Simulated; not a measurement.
# The cost of calculations on C4H9GaO

C4H9GaO has 15 atoms, and is taken here as neutral and with spin multiplicity 1. A run at the r²SCAN-D4/def2-SVP level (147 basis functions) needed 1.7 s, on 4 threads of an Arm Neoverse V2. Every run below took under ten seconds.

Neighbour distances: Ga–O 1.75 Å, C–O 1.40 Å, C–C 1.50 Å, C–H 1.08 to 1.09 Å. No bond of normal length joins CH3GaO and C3H6, which come within 3.31 Å. Single points, computed with an electronic-structure code. Each one ran with 4 threads of an Arm Neoverse V2.

| Method | Basis | Energy (hartree) | Wall time | Notes |
| --- | --- | --- | --- | --- |
| r²SCAN-D4 | def2-SVP (147 functions) | −2157.33208 | 1.7 s | no search from other starts |
| HF | STO-3G (52 functions) | −2129.51141 | 0.82 s |  |

No cost ratio is given, since the runs differ in settings.

The r²SCAN-D4/def2-SVP run was launched with `dft run input.yaml --threads 4 --pin off --max-ram 7830MiB --events-out events.jsonl --progress --plain --runs-dir runs`.

Each time is the wall time of a single run on a shared host, where other jobs can slow it. The times of the program are those of a development build of December 2026. Unless noted, its times include a search for a lower state from other starts. Results belong to these settings; their convergence is not shown here.
